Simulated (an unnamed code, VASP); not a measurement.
# The cost of calculations on ZnGa32P32

The system is a supercell of composition ZnGa32P32 with a charge of +2 per cell. A run at the HSE06 level (65 atoms, 1×1×1 shifted k mesh) took 22 s in the unnamed code, on one NVIDIA GB200 GPU and 8 threads of an Arm Neoverse V2.

Cell: 65 atoms, edges of 10.877 Å, angles of 90°, 19.80 Å³ per atom. Single point with forces, populations and analysis of states, run with the unnamed code. Settings: plane waves to 420 eV with PAW; a 1×1×1 shifted k mesh; no spin polarisation; symmetry off. HSE06 took 22 s on one NVIDIA GB200 GPU and 8 threads of an Arm Neoverse V2. Result: gap 2.04 eV, largest force 0.142 eV/Å.

Cell: 65 atoms, edges of 10.877 Å, angles of 90°, 19.80 Å³ per atom. Its atoms' positions may differ from those above. Single point with forces and stress, run with VASP 6.6.1. Settings: plane waves to 400 eV with PAW (Ga_d, P, Zn); a 1×1×1 shifted k mesh; no spin polarisation; symmetry off; PBEsol. Result: largest force 0.073 eV/Å.

The HSE06 run was launched with `dft run in.yaml --threads 8 --pin off --max-ram 118750MiB --runs-dir r --events-out ev --progress --plain --backend cuda --devices 0, --max-vram 170GiB`.

Each time is the wall time of a single run on a shared host, where other jobs can slow it. Other jobs may have used the GPU too. The unnamed code was a development build of December 2026, and later builds may differ in speed. Gaps lie between the cell's highest filled and lowest empty level on the k mesh. The results hold for the settings shown, and need not be converged.
